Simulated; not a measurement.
# How long does r²SCAN take for InSi2H5S?

InSi2H5S has 9 atoms, and is taken here as neutral and with spin multiplicity 1. A run at the r²SCAN-D4/def2-SVP level (105 basis functions) needed 2.3 s, on 2 threads of an Arm Neoverse V2. Every run below took under ten seconds.

Neighbour distances include: In–S 2.61 Å, In–Si 2.95 Å, Si–S 2.12 Å, Si–Si 2.33 Å. No bond of normal length joins InSi2H3S, H and H, which come within 0.82 Å. Single points, run with an electronic-structure code. Each one ran with 2 threads of an Arm Neoverse V2.
- r²SCAN-D4 (def2-SVP, 105 functions; no search from other starts; core potential): 2.3 s; energy −1169.99974 hartree
- HF (STO-3G, 59 functions): 0.50 s; energy −6650.08177 hartree

No ratio is drawn from the two times, since the runs differ in settings.

The r²SCAN-D4/def2-SVP run was launched with `dft run input.yaml --threads 2 --pin off --max-ram 4350MiB --events-out events.jsonl --progress --plain --runs-dir runs`.

Each time is the wall time of a single run on a host shared with other jobs, which makes it rough. The program was a development build of December 2026, and later builds may differ in speed. Unless noted, its times include a search for a lower state from other starts. The results hold for the settings shown, and need not be converged.
